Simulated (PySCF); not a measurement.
# C5H9ClOSi: results and run times by method

C5H9ClOSi (SMILES [SiH3]C12OC1CCC2Cl) has 17 atoms, and is taken here as neutral and with spin multiplicity 1. A run at the B3LYP/def2-SVPD level (246 basis functions) needed 35 s in PySCF, on 1 thread of an Intel Xeon at 2.7 GHz.

Neighbour distances include: C–Cl 1.80 Å, Si–C 1.89 Å, C–O 1.41 to 1.43 Å, C–C 1.47 to 1.53 Å. NMR calculation with field gradients, run with PySCF 2.14.0 (with in-house routines). Settings: pcSseg-1 (195 functions); density fitting; continuum solvent, chloroform. WP04 took 46 s on 1 thread of an Intel Xeon at 2.7 GHz. Result: mean C shielding 120.4 ppm, mean H shielding 28.73 ppm, HOMO–LUMO gap 7.31 eV.

The geometry is the same as above. Single point, run with PySCF 2.14.0 (with in-house routines). Settings: def2-SVPD (246 functions); density fitting; continuum solvent, chloroform. B3LYP took 35 s on 1 thread of an Intel Xeon at 2.7 GHz. Result: energy −1020.45239 hartree, HOMO–LUMO gap 7.66 eV, dipole 1.60 D.

Times are wall-clock times, each measured once on a host shared with other jobs, which makes it rough. The results hold for the settings shown, and need not be converged.
